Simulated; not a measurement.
The cost of calculations on C2H3F3S

C2H3F3S (SMILES FC(F)(F)CS) has 9 atoms, and is taken here as neutral and with spin multiplicity 1. A run at the CCSD(T)/def2-TZVPP level (239 basis functions) finished in 2.4 min, on 4 threads of an AMD EPYC 7B13 (Zen 3).

Neighbour distances include: C–S 1.81 Å, C–F 1.34 Å, C–C 1.51 Å, S–H 1.34 Å. Single points, run with an electronic-structure code. Hardware for each run: 4 threads of an AMD EPYC 7B13 (Zen 3).

Method        Basis                       Energy (hartree)  Correlation energy (hartree)  HOMO–LUMO gap (eV)  Dipole (D)  Wall time  Notes
BLYP-D4       def2-TZVPP (239 functions)  −775.87807        –                             5.08                –           1.5 s
revPBE-D4     def2-TZVPP (239 functions)  −775.74767        –                             5.19                –           1.6 s
B97M-V        def2-TZVPP (239 functions)  −775.71856        –                             5.74                –           6.0 s
r²SCAN-D4     def2-TZVPP (239 functions)  −775.73598        –                             5.77                2.64        3.2 s      also forces
CAM-B3LYP-D4  def2-TZVPP (239 functions)  −775.83720        –                             9.80                –           2.8 s
HSE06-D4      def2-TZVPP (239 functions)  −775.39503        –                             6.63                –           2.7 s
PBE0-D4       def2-TZVPP (239 functions)  −775.41889        –                             7.42                –           2.2 s
PBE-QIDH      def2-TZVPP (239 functions)  −775.28131        –                             –                   –           4.3 s      10 frozen orbitals
MP2           def2-QZVPP (445 functions)  −774.90250        −1.35777                      –                   –           16 s       10 frozen orbitals
RPA@PBE       def2-TZVPP (239 functions)  −775.37275        −1.93108                      –                   –           4.1 s      10 frozen orbitals
CCSD(T)       def2-TZVPP (239 functions)  −774.84039        −1.32320                      –                   –           2.4 min    10 frozen orbitals

With matching settings and hardware, PBE-QIDH/def2-TZVPP took about 3.0 times as long as BLYP-D4/def2-TZVPP, RPA@PBE/def2-TZVPP about 2.8 times and CCSD(T)/def2-TZVPP about 99 times. No ratio to BLYP-D4/def2-TZVPP is drawn for r²SCAN-D4/def2-TZVPP or MP2/def2-QZVPP, since the runs differ in settings.

The CCSD(T)/def2-TZVPP run was launched with:
    dft run in.yaml --threads 4 --pin off --events-out ev --progress --plain --max-ram 10444MiB

Times are wall-clock times, each measured once on a host shared with other jobs, which makes it rough. The times of the program are those of a development build of December 2026. Unless noted, its times include a search for a lower state from other starts. The results hold for the settings shown, and need not be converged.
